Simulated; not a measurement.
# How long does r²SCAN take for CBrClFSi?

CBrClFSi (SMILES F[Si](Br)=[C+]Cl) has 5 atoms, and is taken here with a charge of +1 and with spin multiplicity 1. A run at the r²SCAN-D4/def2-SVP level (96 basis functions) took 2.7 s, on 1 thread of an Arm Neoverse V2.

Neighbour distances: Si–Br 2.14 Å, C–Cl 1.58 Å, Si–F 1.57 Å, Si–C 1.84 Å. Single points, run with an electronic-structure code. Each one ran with 1 thread of an Arm Neoverse V2.

| Method | Basis | Energy (hartree) | Wall time | Notes |
| --- | --- | --- | --- | --- |
| r²SCAN-D4 | def2-SVP (96 functions) | −3460.65809 | 2.7 s | no search from other starts |
| HF | STO-3G (46 functions) | −3419.94999 | 0.30 s |  |

No ratio is drawn from the two times, since the runs differ in settings.

The r²SCAN-D4/def2-SVP run was launched with `dft run input.yaml --threads 1 --pin off --max-ram 2610MiB --events-out events.jsonl --progress --plain --runs-dir runs`.

Times are wall-clock times, each measured once on a host shared with other jobs, which makes it rough. The times of the program are those of a development build of December 2026. Unless noted, its times include a search for a lower state from other starts. Results belong to these settings; their convergence is not shown here.
